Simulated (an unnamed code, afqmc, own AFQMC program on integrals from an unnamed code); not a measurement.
# Timings for CHf: PBE and more

CHf has 2 atoms, and is taken here with a charge of +1 and with spin multiplicity 4, which need not be its ground state.

Neighbour distances: Hf–C 1.78 Å. Single points, computed with the unnamed code. Settings: core potential.

| Method | Basis | Energy (hartree) | Correlation energy (hartree) | Wall time | Hardware | Notes |
| --- | --- | --- | --- | --- | --- | --- |
| PBE | def2-SVP (46 functions) | −85.51134 | – | 5.5 s | 1 thread, AMD EPYC 7R13 (Zen 3) | unrestricted |
| r²SCAN | def2-SVP (46 functions) | −85.53621 | – | 11 s | 1 thread, AMD EPYC 7R13 (Zen 3) | unrestricted |
| HF | def2-SVP (46 functions) | −84.83394 | – | 1.4 s | 1 thread, AMD EPYC 7R13 (Zen 3) | unrestricted |
| B3LYP | def2-SVP (46 functions) | −85.55441 | – | 1.6 s | 1 thread, AMD EPYC 7R13 (Zen 3) | unrestricted |
| PBE0 | def2-SVP (46 functions) | −85.47838 | – | 1.8 s | 1 thread, AMD EPYC 7R13 (Zen 3) | unrestricted |
| ωB97M-V | def2-SVP (46 functions) | −85.43917 | – | 9.5 s | 1 thread, AMD EPYC 7R13 (Zen 3) | unrestricted |
| B2PLYP | def2-SVP (46 functions) | −85.32762 | – | 3.4 s | 1 thread, AMD EPYC 7R13 (Zen 3) | 5 frozen orbitals; unrestricted |
| RPA@PBE | def2-SVP (46 functions) | −85.07740 | −0.26487 | 7.0 s | 1 thread, AMD EPYC 7R13 (Zen 3) | 5 frozen orbitals; unrestricted |
| CCSD(T) | def2-SVP (46 functions) | −84.99318 | −0.15924 | 11 s | 1 thread, AMD EPYC 7R13 (Zen 3) | 5 frozen orbitals; unrestricted |
| CCSD(T) | def2-QZVPP (138 functions) | −85.09213 | −0.19542 | 34 s | 1 × NVIDIA H100 + 2 threads, AMD EPYC 7R13 (Zen 3) | 5 frozen orbitals; unrestricted |
| CCSDT(Q) | def2-SVP (46 functions) | −84.99556 | −0.16162 | 30 s | 1 thread, AMD EPYC 7R13 (Zen 3) | 5 frozen orbitals; unrestricted |
| CCSDTQ | def2-SVP (46 functions) | −84.99547 | −0.16152 | 26 s | 1 × NVIDIA H100 + 5 threads, AMD EPYC 7R13 (Zen 3) | 5 frozen orbitals; unrestricted |
| full CI | def2-SVP (46 functions) | −84.99454 | – | 2.7 min | 1 × NVIDIA H100 + 5 threads, AMD EPYC 7R13 (Zen 3) | 5 frozen orbitals; restricted open-shell |

No ratio to PBE/def2-SVP is drawn for the higher levels, because of different hardware or settings or searches for a lower state. ⟨S²⟩ of the unrestricted determinant reaches 3.94, against 3.75 for a pure spin state. CCSDTQ/def2-SVP lies 2.29 millihartree below CCSD(T)/def2-SVP. The T1 diagnostic reaches 0.065, so coupled cluster is less dependable here than usual.

Another geometry was used too. Neighbour distances: Hf–C 1.80 Å. Single point, computed with afqmc (an in-house AFQMC program). Settings: def2-TZVPP (87 functions); unrestricted; 7 correlated electrons; integrals made beforehand. AFQMC/CISD (phaseless, with the CISD trial state; statistical error 0.15 millihartree) result: energy −85.08434 hartree.

The AFQMC/CISD/def2-TZVPP run was launched with `afqmc ham --method phaseless --trial cisd --walkers 1000 --populations 20 --least-time 60 --time-step 0.005 --steps-per-block 50 --equilibration-blocks 40 --max-blocks 4000 --target-error 0.00016 --factor-cut 1e-05 --start spin_pure --seed 3752 --release-times 0.24,0.6,1.2,2,3,4.2 --release-step 0.04 --release-every 3 --taylor-order 6`.

Times are wall-clock times, each measured once on a host shared with other jobs, which makes it rough. Other jobs may have used the GPU too. The times of the unnamed code are those of a development build of December 2026. Unless noted, its times include a search for a lower state from other starts. Results belong to these settings; their convergence is not shown here.
